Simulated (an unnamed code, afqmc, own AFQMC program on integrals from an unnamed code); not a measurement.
B2H at 14 levels of theory: results, times and hardware

B2H has 3 atoms, and is taken here as neutral and with spin multiplicity 6, which need not be its ground state. A run at the CCSD(T)/def2-QZVPP level (144 basis functions) needed 16 s in the unnamed code, on 4 threads of an Arm Neoverse V1.

Neighbour distances: B–B 1.52 Å, B–H 1.18 Å. Single points, run with the unnamed code.

Method    Basis                       Energy (hartree)  Correlation energy (hartree)  Wall time  Hardware                                             Notes
PBE       cc-pVDZ (33 functions)      −49.69606         –                             0.63 s     1 thread, AMD EPYC 7R13 (Zen 3)                      unrestricted
r²SCAN    cc-pVDZ (33 functions)      −49.75932         –                             1.3 s      1 thread, AMD EPYC 7R13 (Zen 3)                      unrestricted
HF        cc-pVDZ (33 functions)      −49.51481         –                             0.22 s     1 thread, AMD EPYC 7R13 (Zen 3)                      unrestricted
B3LYP     cc-pVDZ (33 functions)      −49.77541         –                             0.61 s     1 thread, AMD EPYC 7R13 (Zen 3)                      unrestricted
PBE0      cc-pVDZ (33 functions)      −49.70812         –                             0.49 s     1 thread, AMD EPYC 7R13 (Zen 3)                      unrestricted
ωB97M-V   cc-pVDZ (33 functions)      −49.73460         –                             1.5 s      1 thread, AMD EPYC 7R13 (Zen 3)                      unrestricted
B2PLYP    cc-pVDZ (33 functions)      −49.70376         –                             0.56 s     1 thread, AMD EPYC 7R13 (Zen 3)                      2 frozen orbitals; unrestricted
RPA@PBE   cc-pVDZ (33 functions)      −49.70214         −0.20995                      0.80 s     1 thread, AMD EPYC 7R13 (Zen 3)                      2 frozen orbitals; unrestricted
CCSD(T)   cc-pVDZ (33 functions)      −49.61373         −0.09892                      1.9 s      1 thread, AMD EPYC 7R13 (Zen 3)                      2 frozen orbitals; unrestricted
CCSD(T)   def2-QZVPP (144 functions)  −49.65533         −0.12332                      16 s       4 threads, Arm Neoverse V1                           2 frozen orbitals; unrestricted
CCSDT     cc-pVDZ (33 functions)      −49.61806         −0.10446                      33 s       1 thread, Intel Xeon 6975P-C (Granite Rapids)        no frozen orbitals; restricted open-shell; also forces
CCSDT(Q)  cc-pVDZ (33 functions)      −49.61523         −0.10042                      5.5 s      1 thread, AMD EPYC 7R13 (Zen 3)                      2 frozen orbitals; unrestricted
CCSDTQ    cc-pVDZ (33 functions)      −49.61525         −0.10043                      15 s       1 × NVIDIA H100 + 2 threads, AMD EPYC 7R13 (Zen 3)   2 frozen orbitals; unrestricted
full CI   6-31G (20 functions)        −49.54559         –                             5.0 s      1 thread, Intel Xeon Platinum 8259CL (Cascade Lake)  2 frozen orbitals; restricted open-shell

No ratio to PBE/cc-pVDZ is drawn for the higher levels, because of different hardware or settings or searches for a lower state. CCSDTQ/cc-pVDZ lies 1.52 millihartree below CCSD(T)/cc-pVDZ. The T1 diagnostic reaches 0.091, so coupled cluster is less dependable here than usual.

The geometry is the same as above. Single point, computed with afqmc (an in-house AFQMC program). Settings: 6-31G (20 functions); unrestricted; 7 correlated electrons; integrals made beforehand; AFQMC/CISD (phaseless, with the CISD trial state; statistical error 0.14 millihartree). Result: energy −49.54550 hartree.

The CCSD(T)/def2-QZVPP run was launched with:
    dft run in.yaml --threads 4 --pin off --events-out ev --progress --plain --max-ram 9574MiB

Times are wall-clock times, each measured once on a shared host, where other jobs can slow it. Other jobs may have used the GPU too. The unnamed code was a development build of December 2026, and later builds may differ in speed. Unless noted, its times include a search for a lower state from other starts. The results hold for the settings shown, and need not be converged.
